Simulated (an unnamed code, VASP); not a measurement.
SrAu2Te2: PBEsol and r²SCAN

The system is a crystal of composition SrAu2Te2. A relaxation of cell and atoms at the r²SCAN+rVV10 level (10 atoms, 4×4×4 k mesh) needed 88 s in the unnamed code, on 4 threads of an Arm Neoverse V2.

Starting cell: 10 atoms, space group I4/mcm, edges of 7.402 Å, angles of 106.3°, 106.3° and 116.1°, 30.90 Å³ per atom. Relaxation of cell and atoms, run with the unnamed code. Settings: plane waves to 500 eV with PAW; a 4×4×4 k mesh; no spin polarisation. r²SCAN+rVV10 took 88 s on 4 threads of an Arm Neoverse V2. Result: relaxed volume 31.37 Å³/atom, no gap.

The cell is the same as at the start above. Single point with forces and stress, computed with VASP 6.6.1. Settings: plane waves to 500 eV with PAW (Au, Sr_sv, Te); a 4×4×4 k mesh; no spin polarisation; PBEsol. Result: no gap, pressure −0.1 GPa.

The r²SCAN+rVV10 run was launched with:
    dft run input.yaml --threads 4 --pin off --max-ram 4608MiB --backend cpu --events-out ev --progress --plain --runs-dir out

Each time is the wall time of a single run on a shared host, where other jobs can slow it. The times of the unnamed code are those of a development build of December 2026. Results belong to these settings; their convergence is not shown here.
